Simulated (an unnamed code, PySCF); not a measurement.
# GeSiH4OCl4 at 11 levels of theory: results, times and hardware

GeSiH4OCl4 has 11 atoms, and is taken here as neutral and with spin multiplicity 1.

Neighbour distances: Ge–Cl 2.12 to 2.14 Å, Si–O 1.67 Å, Si–H 1.49 to 1.50 Å, O–H 0.96 Å. No bond of normal length joins GeCl4 and SiH4O, which come within 2.84 Å. Single points, computed with the unnamed code. Settings: def2-TZVPP.

| Method | Energy (hartree) | Dipole (D) | Wall time | Hardware | Notes |
| --- | --- | --- | --- | --- | --- |
| LDA | −4274.41355 | 1.87 | 3.1 s | 8 threads, Intel Xeon Platinum 8259CL (Cascade Lake) | also forces |
| PBE-D4 | −4283.94769 | 1.81 | 4.0 s | 8 threads, Intel Xeon Platinum 8259CL (Cascade Lake) | also forces |
| B97M-V | −4284.27999 | 1.80 | 11 s | 8 threads, Intel Xeon Platinum 8259CL (Cascade Lake) | also forces |
| r²SCAN-D4 | −4285.05116 | 1.91 | 7.0 s | 8 threads, Intel Xeon Platinum 8259CL (Cascade Lake) | also forces |
| B3LYP-D4 | −4285.38515 | 1.93 | 10 s | 8 threads, Intel Xeon Platinum 8259CL (Cascade Lake) | also forces |
| PBE0-D4 | −4284.17924 | 1.94 | 11 s | 8 threads, Intel Xeon Platinum 8259CL (Cascade Lake) | also forces |
| ωB97M-V | −4284.99017 | 1.96 | 18 s | 8 threads, Intel Xeon Platinum 8259CL (Cascade Lake) | also forces |
| B2PLYP | −4284.18175 | – | 10 s | 8 threads, Intel Xeon Platinum 8259CL (Cascade Lake) |  |
| MP2 | −4281.18456 | – | 8.8 s | 8 threads, Intel Xeon Platinum 8259CL (Cascade Lake) |  |
| CCSD(T) | −4281.18899 | – | 7.3 s | 1 × NVIDIA H100 + 2 threads, AMD EPYC 7R13 (Zen 3) |  |

On like hardware and at like settings, r²SCAN-D4 took about 1.7 times as long as PBE-D4, and ωB97M-V about 4.6 times. No ratio to PBE-D4 is drawn for B2PLYP, MP2 or CCSD(T), since the runs differ in hardware or settings.

Another geometry was used too. Neighbour distances: Ge–Cl 2.12 to 2.14 Å, Si–O 1.68 Å, Si–H 1.49 to 1.50 Å, O–H 0.96 Å. No bond of normal length joins GeCl4 and SiH4O, which come within 2.84 Å. Single points, run with the unnamed code. Settings: def2-TZVPP. Each one ran with one NVIDIA H100 GPU and 4 threads of an AMD EPYC 7R13 (Zen 3).

| Method | Energy (hartree) | Wall time |
| --- | --- | --- |
| B2PLYP | −4284.18176 | 2.9 s |
| MP2 | −4281.18457 | 2.6 s |

No ratio is drawn from the two times, because of a GPU on a shared host.

Another geometry was used too. Neighbour distances: Ge–Cl 2.12 to 2.14 Å, Si–O 1.67 Å, Si–H 1.49 to 1.50 Å, O–H 0.96 Å. No bond of normal length joins GeCl4 and SiH4O, which come within 2.85 Å. Single points, computed with PySCF 2.14.0. Settings: def2-TZVPP (345 functions); density fitting. Each one ran with 4 threads of an Intel Xeon Platinum 8488C (Sapphire Rapids).

| Method | Energy (hartree) | HOMO–LUMO gap (eV) | Dipole (D) | Notes |
| --- | --- | --- | --- | --- |
| PBE-D4 | −4283.94786 | 4.20 | 1.80 |  |
| r²SCAN-D4 | −4285.05149 | 4.79 | 1.90 |  |
| B3LYP-D4 | −4285.38528 | 6.17 | 1.92 |  |
| PBE-QIDH | −4283.36910 | – | – | 40 frozen orbitals |

The PBE-QIDH run was launched with `python input.py`.

Times are wall-clock times, each measured once on a host shared with other jobs, which makes it rough. Other jobs may have used the GPU too. The times of the unnamed code are those of a development build of December 2026. Unless noted, its times include a search for a lower state from other starts. The results hold for the settings shown, and need not be converged.
